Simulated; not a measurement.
# What HF and r²SCAN cost for NaAlHSOBr

NaAlHSOBr has 6 atoms, and is taken here as neutral and with spin multiplicity 1. A run at the r²SCAN-D4/def2-SVP level (102 basis functions) finished in 6.6 s, on 2 threads of an AMD EPYC (Zen 3).

Neighbour distances include: Al–Br 2.26 Å, Al–S 2.22 Å, Na–Al 3.26 Å, Al–O 1.61 Å. Single points, computed with an electronic-structure code. Hardware for each run: 2 threads of an AMD EPYC (Zen 3).
- r²SCAN-D4 (def2-SVP, 102 functions; no search from other starts): 6.6 s; energy −3452.34058 hartree
- HF (STO-3G, 51 functions): 1.6 s; energy −3411.28667 hartree

No cost ratio is given, since the runs differ in settings.

The r²SCAN-D4/def2-SVP run was launched with `dft run input.yaml --threads 2 --pin off --max-ram 4350MiB --events-out events.jsonl --progress --plain --runs-dir runs`.

Times are wall-clock times, each measured once on a host shared with other jobs, which makes it rough. The program was a development build of December 2026, and later builds may differ in speed. Unless noted, its times include a search for a lower state from other starts. The results hold for the settings shown, and need not be converged.
